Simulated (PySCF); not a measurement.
# AlHCl at 4 levels of theory: results, times and hardware

AlHCl (SMILES [AlH]=[Cl+]) has 3 atoms, and is taken here with a charge of +1 and with spin multiplicity 1. A run at the CCSD(T)/ma-def2-TZVP level (88 basis functions) took 6.2 s in PySCF, on 1 thread of an Arm Neoverse V1. Every run below took under ten seconds.

Neighbour distances: Al–Cl 2.01 Å, Al–H 1.55 Å. Single points, computed with PySCF 2.14.0 (with in-house routines). Each one ran with 1 thread of an Arm Neoverse V1.
- HF (ma-def2-TZVP, 88 functions; density fitting): 0.25 s; energy −701.79237 hartree, HOMO–LUMO gap 14.28 eV
- ωB97X-D3(BJ) (def2-TZVP, 80 functions; density fitting): 0.77 s; energy −703.01880 hartree, HOMO–LUMO gap 12.50 eV
- MP2 (ma-def2-TZVP, 88 functions; 10 frozen orbitals): 0.97 s; energy −702.02647 hartree, correlation energy −0.23408 hartree
- CCSD(T) (ma-def2-TZVP, 88 functions; 10 frozen orbitals): 6.2 s; energy −702.06306 hartree, correlation energy −0.27066 hartree

No ratio to HF/ma-def2-TZVP is drawn for ωB97X-D3(BJ)/def2-TZVP, MP2/ma-def2-TZVP or CCSD(T)/ma-def2-TZVP, since the runs differ in settings. MP2/ma-def2-TZVP gives 86 % of the correlation energy of CCSD(T)/ma-def2-TZVP.

Times are wall-clock times, each measured once on a host shared with other jobs, which makes it rough. Results belong to these settings; their convergence is not shown here.
